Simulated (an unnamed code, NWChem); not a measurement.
AlBrClF: results and run times by method

AlBrClF (SMILES [F][Al]([Cl])[Br]) has 4 atoms, and is taken here as neutral and with spin multiplicity 1. A geometry optimisation at the MP2/def2-SVPD level (115 basis functions) took 67 s in the unnamed code, on 1 thread of an Arm Neoverse N1.

Neighbour distances at the start: Al–Br 2.24 Å, Al–Cl 2.10 Å, Al–F 1.68 Å. Geometry optimisations, computed with the unnamed code. Settings: def2-SVPD (115 functions).

Method   Energy (hartree)  Correlation energy (hartree)  Dipole (D)  Wall time  Hardware
HF       −3372.90091       –                             0.62        13 s       1 thread, Intel Xeon Platinum 8488C (Sapphire Rapids)
PBE0-D4  −3375.59611       –                             0.78        21 s       1 thread, Intel Xeon Platinum 8488C (Sapphire Rapids)
MP2      −3373.53299       −0.63263                      –           67 s       1 thread, Arm Neoverse N1

No ratio to HF is drawn for PBE0-D4 or MP2, because of different hardware or possibly different numbers of steps.

Another geometry was used too. Neighbour distances: Al–Br 2.22 Å, Al–Cl 2.07 Å, Al–F 1.63 Å. Single points with forces, computed with NWChem 7.3.0. Each run used 1 thread of an Intel Xeon 6975P-C (Granite Rapids).

Method  Basis                  Energy (hartree)  HOMO–LUMO gap (eV)  Dipole (D)  Notes
r²SCAN  3-21G (57 functions)   −3360.08908       –                   0.68
HF      3-21G (57 functions)   −3357.04744       13.62               0.61
B3LYP   6-31G* (88 functions)  −3376.56502       7.06                0.35        Cartesian functions

No ratio to r²SCAN/3-21G is drawn for B3LYP/6-31G*, since the runs differ in settings.

The MP2/def2-SVPD run was launched with:
    dft run input.yaml --threads 1 --pin off --max-ram 2560MiB --backend cpu --events-out ev --progress --plain --runs-dir out

Times are wall-clock times, each measured once on a shared host, where other jobs can slow it. The times of the unnamed code are those of a development build of December 2026. Unless noted, its times include a search for a lower state from other starts. The results hold for the settings shown, and need not be converged.
